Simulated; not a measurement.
# C2H10O2Si2 at 2 levels of theory: results, times and hardware

C2H10O2Si2 has 16 atoms, and is taken here as neutral and with spin multiplicity 1. A geometry optimisation at the PBE0/STO-3G level (48 basis functions) needed 2.4 min, on 1 thread of an Arm Neoverse V1. Every run below took under five minutes.

Neighbour distances at the start include: Si–Si 2.22 Å, Si–O 1.68 Å, C–O 1.42 Å, Si–H 1.46 Å. Geometry optimisation, computed with an electronic-structure code. Settings: STO-3G (48 functions). PBE0 took 2.4 min on 1 thread of an Arm Neoverse V1. Result: energy −801.48519 hartree, dipole 1.85 D.

Neighbour distances at the start include: Si–Si 2.22 Å, Si–O 1.68 Å, C–O 1.42 Å, Si–H 1.46 Å. Geometry optimisation, computed with an electronic-structure code. Settings: STO-3G (48 functions). PBE took 40 s on 1 thread of an Intel Xeon 6975P-C (Granite Rapids). Result: energy −801.34854 hartree, dipole 1.68 D.

The PBE0 run was launched with `dft run input.yaml --threads 1 --pin off --max-ram 2048MiB --backend cpu --events-out ev --progress --plain --runs-dir out`.

Times are wall-clock times, each measured once on a shared host, where other jobs can slow it. The times of the program are those of a development build of December 2026. Unless noted, its times include a search for a lower state from other starts. Results belong to these settings; their convergence is not shown here.
